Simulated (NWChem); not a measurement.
# C3H9MgN: results and run times by method

C3H9MgN (SMILES [CH3][Mg][N](C)C) has 14 atoms, and is taken here as neutral and with spin multiplicity 1. A run at the PBE0/def2-SVP level (119 basis functions) took 56 s in NWChem, on 1 thread of an Intel Xeon Platinum 8488C (Sapphire Rapids).

Neighbour distances: Mg–N 1.90 Å, Mg–C 2.08 Å, C–N 1.44 Å, C–H 1.09 to 1.10 Å. Single points with forces, computed with NWChem 7.3.0. Settings: def2-SVP (119 functions). Each run used 1 thread of an Intel Xeon Platinum 8488C (Sapphire Rapids).
- HF: 42 s; energy −372.68661 hartree, HOMO–LUMO gap 9.83 eV, dipole 0.20 D
- PBE0: 56 s; energy −374.03692 hartree, HOMO–LUMO gap 4.70 eV, dipole 0.33 D

No cost ratio is given, since the runs differ in settings.

The PBE0 run was launched with `nwchem nw.nw > nw.out`.

Times are wall-clock times, each measured once on a shared host, where other jobs can slow it. Results belong to these settings; their convergence is not shown here.
